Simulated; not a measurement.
# CFLiSn: results and run times by method

CFLiSn (SMILES [Li][C]#[Sn][F]) has 4 atoms, and is taken here as neutral and with spin multiplicity 1. A run at the r²SCAN-D4/def2-SVP level (63 basis functions) took 3.6 s, on 1 thread of an AMD EPYC (Zen 3). Every run below took under ten seconds.

Neighbour distances: Sn–F 2.11 Å, Sn–C 1.98 Å, Li–C 1.93 Å. Single points, computed with an electronic-structure code. Each one ran with 1 thread of an AMD EPYC (Zen 3).

| Method | Basis | Energy (hartree) | Wall time | Notes |
| --- | --- | --- | --- | --- |
| r²SCAN-D4 | def2-SVP (63 functions) | −359.53244 | 3.6 s | no search from other starts; core potential |
| HF | STO-3G (42 functions) | −6105.86214 | 4.2 s |  |

No ratio is drawn from the two times, since the runs differ in settings. A busy host probably lengthened the run of HF/STO-3G.

The r²SCAN-D4/def2-SVP run was launched with `dft run input.yaml --threads 1 --pin off --max-ram 2610MiB --events-out events.jsonl --progress --plain --runs-dir runs`.

Times are wall-clock times, each measured once on a shared host, where other jobs can slow it. The program was a development build of December 2026, and later builds may differ in speed. Unless noted, its times include a search for a lower state from other starts. The results hold for the settings shown, and need not be converged.
